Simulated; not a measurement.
# How long does r²SCAN take for BSi127?

The system is a supercell of composition BSi127. A run at the r²SCAN level (128 atoms, 1×1×1 shifted k mesh) needed 24 s, on one NVIDIA GB300 GPU and 32 threads of an Arm Neoverse V2.

Cell: 128 atoms, edges of 15.366 Å, angles of 60°, 20.04 Å³ per atom. Single point with forces, populations and analysis of states, computed with an electronic-structure code. Settings: plane waves to 500 eV with PAW; a 1×1×1 shifted k mesh; spin-polarised; symmetry off. r²SCAN took 24 s on one NVIDIA GB300 GPU and 32 threads of an Arm Neoverse V2. Result: gap 0.01 eV, largest force 0.136 eV/Å, net moment 0.35 μB.

Starting cell: 128 atoms, edges of 15.366 Å, angles of 60°, 20.04 Å³ per atom. Its atoms' positions may differ from those above. Relaxation of the atoms, run with an electronic-structure code. Further output: populations. Settings: plane waves to 420 eV with PAW; a 1×1×1 shifted k mesh; spin-polarised; symmetry off. PBEsol took 21 s on one NVIDIA GB300 GPU and 32 threads of an Arm Neoverse V2. Result: no gap.

The r²SCAN run was launched with `dft run in.yaml --threads 32 --pin off --max-ram 171000MiB --runs-dir r --events-out ev --progress --plain --backend cuda --devices 0,`.

Times are wall-clock times, each measured once on a host shared with other jobs, which makes it rough. Other jobs may have used the GPU too. The program was a development build of December 2026, and later builds may differ in speed. With spin, its times can include a search for a lower state. Gaps lie between the cell's highest filled and lowest empty level on the k mesh. The 1×1×1 mesh is coarse, and a denser one would cost more. Some runs may not have reached the lowest state. The results hold for the settings shown, and need not be converged.
